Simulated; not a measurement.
# What HF and r²SCAN cost for C2H8BMgS

C2H8BMgS has 13 atoms, and is taken here with a charge of +1 and with spin multiplicity 1. A run at the r²SCAN-D4/def2-SVP level (118 basis functions) took 2.3 s, on 2 threads of an Arm Neoverse V2.

Neighbour distances include: Mg–S 2.54 Å, C–S 1.83 Å, Mg–B 2.36 Å, C–C 1.53 Å. Single points, computed with an electronic-structure code. Each run used 2 threads of an Arm Neoverse V2.

| Method | Basis | Energy (hartree) | Wall time | Notes |
| --- | --- | --- | --- | --- |
| r²SCAN-D4 | def2-SVP (118 functions) | −703.45960 | 2.3 s | no search from other starts |
| HF | STO-3G (41 functions) | −693.99133 | 0.16 s |  |

No ratio is drawn from the two times, since the runs differ in settings.

The r²SCAN-D4/def2-SVP run was launched with `dft run input.yaml --threads 2 --pin off --max-ram 4350MiB --events-out events.jsonl --progress --plain --runs-dir runs`.

Each time is the wall time of a single run on a host shared with other jobs, which makes it rough. The times of the program are those of a development build of December 2026. Unless noted, its times include a search for a lower state from other starts. The results hold for the settings shown, and need not be converged.
